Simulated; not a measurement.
The cost of calculations on C10H8O

C10H8O (SMILES Oc1cccc2ccccc12) has 19 atoms, and is taken here as neutral and with spin multiplicity 1. A run at the CCSD(T)/def2-TZVPP level (453 basis functions) needed 33 s, on one NVIDIA H100 GPU and 4 threads of an AMD EPYC 7R13 (Zen 3). Every run below took under a minute.

Neighbour distances: C–O 1.35 Å, C–C 1.37 to 1.42 Å, O–H 0.96 Å, C–H 1.08 to 1.09 Å. Single points, computed with an electronic-structure code. Hardware for each run: one NVIDIA H100 GPU and 4 threads of an AMD EPYC 7R13 (Zen 3).

Method     Basis                       Energy (hartree)  Correlation energy (hartree)  HOMO–LUMO gap (eV)  Dipole (D)  Wall time  Notes
LDA        def2-TZVPP (453 functions)  −457.22011        –                             3.10                –           3.9 s
revPBE-D4  def2-TZVPP (453 functions)  −461.22768        –                             3.15                –           4.0 s
B97M-V     def2-TZVPP (453 functions)  −461.29572        –                             3.46                –           5.5 s
r²SCAN-D4  def2-TZVPP (453 functions)  −461.03534        –                             3.39                1.31        5.5 s      also forces
BHLYP-D4   def2-TZVPP (453 functions)  −461.03652        –                             6.52                –           4.3 s
HSE06-D4   def2-TZVPP (453 functions)  −460.73850        –                             4.09                –           4.4 s
PBE0-D4    def2-TZVPP (453 functions)  −460.76454        –                             4.84                –           6.5 s
PBE-QIDH   def2-TZVPP (453 functions)  −460.66718        –                             –                   –           3.8 s      11 frozen orbitals
MP2        def2-QZVPP (867 functions)  −460.31420        −1.91765                      –                   –           7.0 s      11 frozen orbitals
RPA@PBE    def2-TZVPP (453 functions)  −461.08196        −2.80214                      –                   –           3.9 s      11 frozen orbitals
CCSD(T)    def2-TZVPP (453 functions)  −460.29765        −1.92008                      –                   –           33 s       11 frozen orbitals

No ratio to LDA/def2-TZVPP is drawn for the higher levels, because of different settings or a GPU on a shared host.

The CCSD(T)/def2-TZVPP run was launched with:
    dft run in.yaml --threads 4 --pin off --events-out ev --progress --plain --max-ram 41984MiB --backend cuda --devices 0, --max-vram 37GiB

Times are wall-clock times, each measured once on a host shared with other jobs, which makes it rough. Other jobs may have used the GPU too. The times of the program are those of a development build of December 2026. Unless noted, its times include a search for a lower state from other starts. The results hold for the settings shown, and need not be converged.
